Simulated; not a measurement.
# What PBE and PBE0 cost for Ti2H6O7

Ti2H6O7 has 15 atoms, and is taken here as neutral and with spin multiplicity 3, which need not be its ground state. A run at the PBE0-D4/def2-TZVP level (343 basis functions) needed 52 s, on 4 threads of an Arm Neoverse V2. Every run below took under a minute.

Neighbour distances: Ti–Ti 3.07 Å, Ti–O 1.80 to 1.84 Å, Ti–H 2.37 Å, O–H 0.97 to 0.99 Å. Single points, computed with an electronic-structure code. Settings: def2-TZVP (343 functions); unrestricted; no search from other starts. Hardware for each run: 4 threads of an Arm Neoverse V2.

| Method | Energy (hartree) | Wall time | Notes |
| --- | --- | --- | --- |
| PBE-D4 | −2228.71196 | 23 s | started from an earlier run |
| PBE0-D4 | −2228.66901 | 52 s |  |

No cost ratio is given, since the runs differ in settings.

The PBE0-D4 run was launched with `dft run in.yaml --threads 4 --pin off --events-out ev --progress --plain --max-ram 4787MiB`.

Times are wall-clock times, each measured once on a host shared with other jobs, which makes it rough. The program was a development build of December 2026, and later builds may differ in speed. Results belong to these settings; their convergence is not shown here.
